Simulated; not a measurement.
Timings for C3HFNa: r²SCAN, CCSD(T) and more

C3HFNa (SMILES Fc1[cH+][c]1[Na]) has 6 atoms, and is taken here with a charge of +1 and with spin multiplicity 1. A run at the CCSD(T)/def2-TZVP level (162 basis functions) took 45 s, on 2 threads of an Arm Neoverse V1. Every run below took under a minute.

Neighbour distances: Na–C 2.43 Å, C–F 1.28 Å, C–C 1.33 to 1.42 Å, C–H 1.09 Å. Single points, run with an electronic-structure code. Each one ran with 2 threads of an Arm Neoverse V1.

Method   Basis                       Energy (hartree)  Correlation energy (hartree)  HOMO–LUMO gap (eV)  Wall time  Notes
PBE0     def2-TZVPD (195 functions)  −376.47979        –                             6.88                5.4 s      also forces
CCSD(T)  def2-TZVP (162 functions)   −376.15725        −0.88066                      –                   45 s       5 frozen orbitals

No cost ratio is given, since the runs differ in settings.

Another geometry was used too. Neighbour distances: Na–C 2.38 Å, C–F 1.28 Å, C–C 1.35 to 1.41 Å, C–H 1.07 Å. Single point, run with an electronic-structure code. Settings: def2-SVP (76 functions); no search from other starts. r²SCAN-D4 took 1.2 s on 2 threads of an Arm Neoverse V1. Result: energy −376.36562 hartree.

The CCSD(T)/def2-TZVP run was launched with:
    dft run input.yaml --threads 2 --pin off --max-ram 4350MiB --events-out events.jsonl --progress --plain --runs-dir runs

Each time is the wall time of a single run on a shared host, where other jobs can slow it. The program was a development build of December 2026, and later builds may differ in speed. Unless noted, its times include a search for a lower state from other starts. The results hold for the settings shown, and need not be converged.
